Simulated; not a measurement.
# What PBE and CCSD(T) cost for Y3O3

Y3O3 has 6 atoms, and is taken here with a charge of +1 and with spin multiplicity 1. A run at the CCSD(T)/def2-SVP level (135 basis functions) needed 64 s, on 4 threads of an Arm Neoverse V1, building on an earlier run.

Neighbour distances: Y–Y 3.17 to 3.26 Å, Y–O 2.11 to 2.20 Å, O–O 1.50 Å. Single points, run with an electronic-structure code. Settings: no search from other starts. Each run used 4 threads of an Arm Neoverse V1.

| Method | Basis | Energy (hartree) | Correlation energy (hartree) | HOMO–LUMO gap (eV) | Wall time | Notes |
| --- | --- | --- | --- | --- | --- | --- |
| PBE-D4 | def2-TZVP (213 functions) | −340.45925 | – | 0.69 | 4.3 s | core potential; started from an earlier run; also forces |
| r²SCAN-D4 | def2-TZVP (213 functions) | −340.59706 | – | 0.99 | 8.5 s | core potential; started from an earlier run |
| HF | STO-3G (96 functions) | −10114.11533 | – | 5.11 | 1.9 s |  |
| HSE06-D4 | def2-TZVP (213 functions) | −340.36790 | – | 1.22 | 4.6 s | core potential; started from an earlier run |
| PBE0-D4 | def2-TZVP (213 functions) | −340.37979 | – | 1.90 | 6.5 s | core potential; started from an earlier run |
| ωB97M-V | def2-TZVP (213 functions) | −340.36165 | – | 4.52 | 20 s | core potential; started from an earlier run |
| B2PLYP | def2-TZVP (213 functions) | −340.26069 | – | – | 10 s | 3 frozen orbitals; core potential; started from an earlier run |
| MP2 | def2-TZVP (213 functions) | −339.67716 | −1.43023 | – | 6.0 s | 3 frozen orbitals; core potential; started from an earlier run |
| CCSD(T) | def2-SVP (135 functions) | −339.09386 | −1.15463 | – | 64 s | 3 frozen orbitals; core potential; started from an earlier run |

No ratio to PBE-D4/def2-TZVP is drawn for the higher levels, since the runs differ in settings.

The CCSD(T)/def2-SVP run was launched with `dft run in.yaml --threads 4 --pin off --events-out ev --progress --plain --max-ram 4787MiB`.

Each time is the wall time of a single run on a host shared with other jobs, which makes it rough. The times of the program are those of a development build of December 2026. The results hold for the settings shown, and need not be converged.
